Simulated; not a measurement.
Timings for Al6N: BLYP, CCSD(T) and more

Al6N has 7 atoms, and is taken here with a charge of −1 and with spin multiplicity 1. A run at the CCSD(T)/def2-TZVPD level (295 basis functions) took 12 min, on 4 threads of an Arm Neoverse V2, building on an earlier run.

Neighbour distances: Al–Al 2.55 to 2.85 Å, Al–N 1.96 to 2.30 Å. Single points, run with an electronic-structure code. Settings: def2-TZVPD (295 functions); no search from other starts; started from an earlier run. Each one ran with 4 threads of an Arm Neoverse V2.

Method     Energy (hartree)  Correlation energy (hartree)  HOMO–LUMO gap (eV)  Wall time  Notes
BLYP-D4    −1509.55700       –                             1.03                7.0 s
revPBE-D4  −1509.23810       –                             1.09                6.0 s
r²SCAN-D4  −1509.34340       –                             1.23                12 s
HF         −1506.02415       –                             5.45                7.0 s
PBE0-D4    −1508.80044       –                             2.22                13 s
RPA@PBE    −1507.08060       −1.13285                      –                   12 s       31 frozen orbitals
CCSD(T)    −1506.79634       −0.77218                      –                   12 min     31 frozen orbitals

No ratio to BLYP-D4 is drawn for the higher levels, because of a start from an earlier run.

The CCSD(T) run was launched with:
    dft run in.yaml --threads 4 --pin off --events-out ev --progress --plain --max-ram 4787MiB

Times are wall-clock times, each measured once on a host shared with other jobs, which makes it rough. The program was a development build of December 2026, and later builds may differ in speed. Results belong to these settings; their convergence is not shown here.
